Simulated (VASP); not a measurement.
# What PBE and r²SCAN cost for Rb3SF

The system is a crystal of composition Rb3SF. A run at the r²SCAN level (5 atoms, 6×6×6 k mesh) finished in 4.3 min in VASP, with 1 MPI rank on an Intel Xeon 6975P-C (Granite Rapids). Every run below took under five minutes.

Cell: 5 atoms, space group Pm-3m, edges of 6.275 Å, angles of 90°, 49.41 Å³ per atom. Single points, computed with VASP 6.6.1. Settings: plane waves to 520 eV with PAW (F, Rb_sv, S); no spin polarisation. Each run used 1 MPI rank on an Intel Xeon 6975P-C (Granite Rapids).

| Method | k mesh | Gap (eV) | Pressure (GPa) | Wall time | Notes |
| --- | --- | --- | --- | --- | --- |
| PBE | 4×4×4 | 1.46 | 0.0 | 31 s |  |
| r²SCAN | 6×6×6 | 1.89 | −0.1 | 4.3 min | also fields on a grid |

No cost ratio is given, since the runs differ in settings. The time of r²SCAN includes a first step with PBE, which took 48 s.

Each step of the r²SCAN run was launched with `mpirun -np 1 vasp_std > vasp.out`.

Each time is the wall time of a single run on a host shared with other jobs, which makes it rough. Gaps are read on the k mesh, which can miss the band edges. Results belong to these settings; their convergence is not shown here.
